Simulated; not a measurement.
# How long does r²SCAN take for C4H8OSi?

C4H8OSi (SMILES [SiH3]OC1C=CC1) has 14 atoms, and is taken here as neutral and with spin multiplicity 1. A run at the r²SCAN-D4/def2-SVP level (128 basis functions) took 2.9 s, on 2 threads of an Arm Neoverse V1.

Neighbour distances include: Si–O 1.62 Å, C–O 1.39 Å, C–C 1.33 to 1.56 Å, Si–H 1.45 to 1.47 Å. Single points, computed with an electronic-structure code. Each run used 2 threads of an Arm Neoverse V1.
- r²SCAN-D4 (def2-SVP, 128 functions; no search from other starts): 2.9 s; energy −521.48001 hartree
- HF (STO-3G, 42 functions): 0.24 s; energy −513.66412 hartree

No ratio is drawn from the two times, since the runs differ in settings.

The r²SCAN-D4/def2-SVP run was launched with `dft run input.yaml --threads 2 --pin off --max-ram 4350MiB --events-out events.jsonl --progress --plain --runs-dir runs`.

Times are wall-clock times, each measured once on a host shared with other jobs, which makes it rough. The times of the program are those of a development build of December 2026. Unless noted, its times include a search for a lower state from other starts. The results hold for the settings shown, and need not be converged.
